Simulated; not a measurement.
# The cost of calculations on GaAl2

The system is a crystal of composition GaAl2. A run at the r²SCAN level (3 atoms, 12×12×6 k mesh) took 10 s, on 1 thread of an Arm Neoverse V1. Every run below took under a minute.

Cell: 3 atoms, space group P-3m1, edges of 2.920, 2.920 and 6.938 Å, angles of 90°, 90° and 120°, 17.08 Å³ per atom. Single points with forces and stress, run with an electronic-structure code. Settings: a 12×12×6 k mesh; no spin polarisation. Each one ran with 1 thread of an Arm Neoverse V1.

| Method | Basis | Gap (eV) | Pressure (GPa) | Largest force (eV/Å) | Wall time | Notes |
| --- | --- | --- | --- | --- | --- | --- |
| PBE | PAW, 420 eV | none | 0.0 | 0.001 | 28 s | also bands on a path, DOS, Bader charges and populations |
| r²SCAN | PAW, 500 eV | none | −3.3 | 0.026 | 10 s |  |

No cost ratio is given, since the runs differ in settings.

The r²SCAN run was launched with `dft run input.yaml --threads 1 --pin off --max-ram 2560MiB --backend cpu --events-out ev --progress --plain --runs-dir out`.

Times are wall-clock times, each measured once on a shared host, where other jobs can slow it. The times of the program are those of a development build of December 2026. The results hold for the settings shown, and need not be converged.
